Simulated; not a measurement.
# Timings for Sn5S5: PBE and PBE0

Sn5S5 has 10 atoms, and is taken here with a charge of −1 and with spin multiplicity 2. A run at the PBE0-D4/def2-SVP level (220 basis functions) took 17 s, on 4 threads of an Arm Neoverse V2, building on an earlier run. Every run below took under a minute.

Neighbour distances: Sn–Sn 3.22 Å, Sn–S 2.46 to 2.85 Å. Single points, run with an electronic-structure code. Settings: def2-SVP (220 functions); unrestricted; no search from other starts; core potential; started from an earlier run. Each run used 4 threads of an Arm Neoverse V2.
- PBE-D4: 11 s; energy −3061.58231 hartree
- PBE0-D4: 17 s; energy −3061.76341 hartree

No ratio is drawn from the two times, because of a start from an earlier run.

The PBE0-D4 run was launched with `dft run in.yaml --threads 4 --pin off --events-out ev --progress --plain --max-ram 6963MiB`.

Each time is the wall time of a single run on a host shared with other jobs, which makes it rough. The program was a development build of December 2026, and later builds may differ in speed. Results belong to these settings; their convergence is not shown here.
